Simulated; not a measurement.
# The cost of calculations on C3H2BrClN2

C3H2BrClN2 (SMILES Clc1cc(Br)[nH]n1) has 9 atoms, and is taken here as neutral and with spin multiplicity 1. A run at the CCSD(T)/def2-SVP level (130 basis functions) took 30 s, on 2 threads of an Intel Xeon at 2.7 GHz. Every run below took under a minute.

Neighbour distances include: C–Br 1.85 Å, C–Cl 1.71 Å, N–N 1.33 Å, C–N 1.32 to 1.35 Å. Single points, run with an electronic-structure code. Each one ran with 2 threads of an Intel Xeon at 2.7 GHz.
- MP2 (def2-TZVPP, 273 functions; 19 frozen orbitals): 13 s; energy −3256.97085 hartree, correlation energy −1.33786 hartree
- CCSD(T) (def2-SVP, 130 functions; 19 frozen orbitals): 30 s; energy −3256.04616 hartree, correlation energy −1.14432 hartree

No cost ratio is given, since the runs differ in settings.

Another geometry was used too. Neighbour distances include: C–Br 1.87 Å, C–Cl 1.69 Å, N–N 1.33 Å, C–N 1.32 to 1.35 Å. Single point, computed with an electronic-structure code. Settings: def2-SVP (130 functions); no search from other starts. r²SCAN-D4 took 2.8 s on 2 threads of an Intel Xeon at 2.7 GHz. Result: energy −3258.57383 hartree.

The CCSD(T)/def2-SVP run was launched with `dft run input.yaml --threads 2 --pin off --max-ram 4350MiB --events-out events.jsonl --progress --plain --runs-dir runs`.

Times are wall-clock times, each measured once on a host shared with other jobs, which makes it rough. The program was a development build of December 2026, and later builds may differ in speed. Unless noted, its times include a search for a lower state from other starts. The results hold for the settings shown, and need not be converged.
